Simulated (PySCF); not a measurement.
# How long does CAM-B3LYP take for ErP5?

ErP5 has 6 atoms, and is taken here with a charge of +2 and with spin multiplicity 1. A run at the CAM-B3LYP level (123 basis functions) finished in 10 s in PySCF, on 2 threads of an Arm Neoverse V2, building on an earlier run. Every run below took under a minute.

Neighbour distances: Er–P 2.91 Å, P–P 2.17 Å. Single points with forces, computed with PySCF 2.14.0. Settings: Er lcecp-1-SVP with ECP57, P def2-SVP (123 functions); density fitting; 11 f electrons in the core, outside the multiplicity; started from an earlier run. Each run used 2 threads of an Arm Neoverse V2.

| Method | Energy (hartree) | HOMO–LUMO gap (eV) | Wall time |
| --- | --- | --- | --- |
| PBE | −1743.13120 | 1.12 | 7.4 s |
| r²SCAN | −1743.78356 | 1.38 | 9.3 s |
| CAM-B3LYP | −1743.84046 | 4.98 | 10 s |
| TPSSh | −1743.96363 | 1.91 | 9.5 s |

No ratio to PBE is drawn for r²SCAN, CAM-B3LYP or TPSSh, because of a start from an earlier run.

The CAM-B3LYP run was launched with `OMP_NUM_THREADS=2 python run.py`.

Each time is the wall time of a single run on a shared host, where other jobs can slow it. The results hold for the settings shown, and need not be converged.
